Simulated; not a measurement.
# C6H3NOSe at 3 levels of theory: results, times and hardware

C6H3NOSe (SMILES O=CC#Cc1ncc[se]1) has 12 atoms, and is taken here as neutral and with spin multiplicity 1. A run at the CCSD(T)/def2-SVP level (159 basis functions) needed 73 s, on 4 threads of an Arm Neoverse V1. Every run below took under five minutes.

Neighbour distances include: C–Se 1.86 to 1.92 Å, C–O 1.21 Å, C–N 1.31 to 1.36 Å, C–C 1.22 to 1.45 Å. Single points, run with an electronic-structure code. Each one ran with 4 threads of an Arm Neoverse V1.

| Method | Basis | Energy (hartree) | Correlation energy (hartree) | Wall time | Notes |
| --- | --- | --- | --- | --- | --- |
| MP2 | def2-TZVPP (338 functions) | −2759.75141 | −1.61970 | 15 s | 17 frozen orbitals |
| CCSD(T) | def2-SVP (159 functions) | −2758.84263 | −1.42014 | 73 s | 17 frozen orbitals |

No ratio is drawn from the two times, since the runs differ in settings.

Another geometry was used too. Neighbour distances include: C–Se 1.85 to 1.94 Å, C–O 1.20 Å, C–N 1.29 to 1.34 Å, C–C 1.21 to 1.42 Å. Single point, run with an electronic-structure code. Settings: def2-SVP (159 functions); no search from other starts. r²SCAN-D4 took 2.6 s on 4 threads of an Arm Neoverse V1. Result: energy −2761.11148 hartree.

The CCSD(T)/def2-SVP run was launched with `dft run input.yaml --threads 4 --pin off --max-ram 7830MiB --events-out events.jsonl --progress --plain --runs-dir runs`.

Each time is the wall time of a single run on a host shared with other jobs, which makes it rough. The times of the program are those of a development build of December 2026. Unless noted, its times include a search for a lower state from other starts. Results belong to these settings; their convergence is not shown here.
